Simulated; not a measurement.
# BPH2OF2: results and run times by method

BPH2OF2 (SMILES FB(F)OP) has 7 atoms, and is taken here as neutral and with spin multiplicity 3, which need not be its ground state. A run at the ωB97X/6-31G level (53 basis functions) needed 6.5 s, on 2 threads of an Arm Neoverse V2. Every run below took under a minute.

Neighbour distances: P–O 1.67 Å, B–F 1.32 to 1.33 Å, B–O 1.34 Å, P–H 1.42 Å. Single point with forces, run with an electronic-structure code. Settings: 6-31G (53 functions); restricted open-shell. ωB97X took 6.5 s on 2 threads of an Arm Neoverse V2. Result: energy −642.05499 hartree, dipole 2.30 D.

Another geometry was used too. Neighbour distances: P–O 1.62 Å, B–F 1.28 to 1.35 Å, B–O 1.30 Å, P–H 1.42 to 1.43 Å. The geometry need not be a minimum. Single point with forces, computed with an electronic-structure code. Settings: def2-TZVPD (218 functions); restricted open-shell; density fitting. revPBE took 13 s on 2 threads of an Arm Neoverse V2. Result: energy −642.29522 hartree, dipole 1.40 D.

The ωB97X/6-31G run was launched with `dft run in.yaml --threads 2 --pin off --events-out ev --progress --plain --max-ram 4352MiB`.

Each time is the wall time of a single run on a shared host, where other jobs can slow it. The times of the program are those of a development build of December 2026. Unless noted, its times include a search for a lower state from other starts. The results hold for the settings shown, and need not be converged.
